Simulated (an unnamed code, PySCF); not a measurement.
# C4H4F: results and run times by method

C4H4F (SMILES CC#C[CH+]F) has 9 atoms, and is taken here with a charge of +1 and with spin multiplicity 1.

Neighbour distances: C–F 1.28 Å, C–C 1.23 to 1.39 Å, C–H 1.09 to 1.10 Å. Single points, computed with the unnamed code. Hardware for each run: 1 thread of an Intel Xeon Platinum 8488C (Sapphire Rapids).

| Method | Basis | Energy (hartree) | Wall time | Notes |
| --- | --- | --- | --- | --- |
| r²SCAN-D4 | def2-SVP (90 functions) | −253.94804 | 1.5 s | no search from other starts |
| HF | STO-3G (29 functions) | −249.63988 | 0.24 s |  |

No ratio is drawn from the two times, since the runs differ in settings.

Neighbour distances: C–F 1.28 Å, C–C 1.23 to 1.39 Å, C–H 1.09 to 1.10 Å. Single point, computed with PySCF 2.14.0 (with in-house routines). Settings: def2-TZVP (179 functions); density fitting; M06-2X. Result: energy −254.26584 hartree, HOMO–LUMO gap 6.90 eV.

The r²SCAN-D4/def2-SVP run was launched with `dft run input.yaml --threads 1 --pin off --max-ram 2610MiB --events-out events.jsonl --progress --plain --runs-dir runs`.

Times are wall-clock times, each measured once on a shared host, where other jobs can slow it. The unnamed code was a development build of December 2026, and later builds may differ in speed. Unless noted, its times include a search for a lower state from other starts. The results hold for the settings shown, and need not be converged.
